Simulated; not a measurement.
Timings for SiH2O3Cl: LDA, CCSD(T) and more

SiH2O3Cl (SMILES [O][Si](O)(O)Cl) has 7 atoms, and is taken here as neutral and with spin multiplicity 2. A run at the CCSD(T)/def2-TZVPP level (205 basis functions) needed 6.0 s, on one NVIDIA H100 GPU and 2 threads of an AMD EPYC 7R13 (Zen 3). Every run below took under a minute.

Neighbour distances: Si–Cl 2.04 Å, Si–O 1.61 to 1.65 Å, O–H 0.96 Å. Single points, computed with an electronic-structure code. Settings: unrestricted.

Method     Basis                        Energy (hartree)  Correlation energy (hartree)  Dipole (D)  Wall time  Hardware                                            Notes
LDA        def2-TZVPP (205 functions)   −972.57315        –                             –           6.0 s      2 threads, AMD EPYC 7R13 (Zen 3)
revPBE-D4  def2-TZVPP (205 functions)   −976.61696        –                             –           11 s       2 threads, AMD EPYC 7R13 (Zen 3)
B97M-V     def2-TZVPP (205 functions)   −976.56653        –                             –           36 s       2 threads, AMD EPYC 7R13 (Zen 3)
r²SCAN-D4  def2-TZVPP (205 functions)   −976.66997        –                             2.69        23 s       2 threads, AMD EPYC 7R13 (Zen 3)                    also forces
HSE06-D4   def2-TZVPP (205 functions)   −976.29507        –                             –           18 s       2 threads, AMD EPYC 7R13 (Zen 3)
PBE0-D4    def2-TZVPP (205 functions)   −976.31913        –                             –           19 s       2 threads, AMD EPYC 7R13 (Zen 3)
ωB97X-V    def2-TZVPP (205 functions)   −976.63105        –                             –           33 s       2 threads, AMD EPYC 7R13 (Zen 3)
PBE-QIDH   def2-TZVPP (205 functions)   −976.11822        –                             –           26 s       2 threads, AMD EPYC 7R13 (Zen 3)                    13 frozen orbitals
MP2        cc-pV(Q+d)Z (353 functions)  −975.56141        −1.04760                      –           11 s       1 × NVIDIA H100 + 2 threads, AMD EPYC 7R13 (Zen 3)  13 frozen orbitals
RPA@PBE    def2-TZVPP (205 functions)   −975.93283        −1.53647                      –           14 s       2 threads, AMD EPYC 7R13 (Zen 3)                    13 frozen orbitals
CCSD(T)    def2-TZVPP (205 functions)   −975.51388        −1.02887                      –           6.0 s      1 × NVIDIA H100 + 2 threads, AMD EPYC 7R13 (Zen 3)  13 frozen orbitals

No ratio to LDA/def2-TZVPP is drawn for the higher levels, because of different hardware or settings or searches for a lower state.

The CCSD(T)/def2-TZVPP run was launched with:
    dft run in.yaml --threads 2 --pin off --events-out ev --progress --plain --max-ram 22528MiB --backend cuda --devices 0, --max-vram 18GiB

Times are wall-clock times, each measured once on a host shared with other jobs, which makes it rough. Other jobs may have used the GPU too. The program was a development build of December 2026, and later builds may differ in speed. Unless noted, its times include a search for a lower state from other starts. The results hold for the settings shown, and need not be converged.
